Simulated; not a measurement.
# How long does r²SCAN take for SnSiH6O?

SnSiH6O has 9 atoms, and is taken here as neutral and with spin multiplicity 1. A run at the r²SCAN-D4/def2-SVP level (88 basis functions) needed 1.6 s, on 2 threads of an Arm Neoverse V1.

Neighbour distances: Sn–Si 2.60 Å, Sn–H 1.83 Å, Si–H 1.47 to 1.48 Å, O–H 0.96 Å. No bond of normal length joins H2O and SnSiH4, which come within 2.57 Å. Single points, run with an electronic-structure code. Each one ran with 2 threads of an Arm Neoverse V1.

| Method | Basis | Energy (hartree) | Wall time | Notes |
| --- | --- | --- | --- | --- |
| r²SCAN-D4 | def2-SVP (88 functions) | −582.45789 | 1.6 s | no search from other starts; core potential |
| HF | STO-3G (47 functions) | −6326.16501 | 0.38 s |  |

No ratio is drawn from the two times, since the runs differ in settings.

The r²SCAN-D4/def2-SVP run was launched with `dft run input.yaml --threads 2 --pin off --max-ram 4350MiB --events-out events.jsonl --progress --plain --runs-dir runs`.

Times are wall-clock times, each measured once on a shared host, where other jobs can slow it. The times of the program are those of a development build of December 2026. Unless noted, its times include a search for a lower state from other starts. Results belong to these settings; their convergence is not shown here.
